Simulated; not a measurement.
# Zr2C at 2 levels of theory: results, times and hardware

The system is a crystal of composition Zr2C. A run at the r²SCAN level (12 atoms, 6×6×6 k mesh) took 37 s, on 1 thread of an Arm Neoverse V1. Every run below took under a minute.

Cell: 12 atoms, space group Fd-3m, edges of 6.661 Å, angles of 60°, 17.42 Å³ per atom. Single points with forces and stress, run with an electronic-structure code. Settings: no spin polarisation. Each run used 1 thread of an Arm Neoverse V1.

| Method | Basis | k mesh | Gap (eV) | Pressure (GPa) | Largest force (eV/Å) | Wall time |
| --- | --- | --- | --- | --- | --- | --- |
| PBE | PAW, 420 eV | 4×4×4 | none | 0.1 | 0.001 | 8.6 s |
| r²SCAN | PAW, 500 eV | 6×6×6 | none | 0.2 | 0.050 | 37 s |

No ratio is drawn from the two times, since the runs differ in settings.

The r²SCAN run was launched with `dft run input.yaml --threads 1 --pin off --max-ram 2560MiB --backend cpu --events-out ev --progress --plain --runs-dir out`.

Times are wall-clock times, each measured once on a host shared with other jobs, which makes it rough. The times of the program are those of a development build of December 2026. Results belong to these settings; their convergence is not shown here.
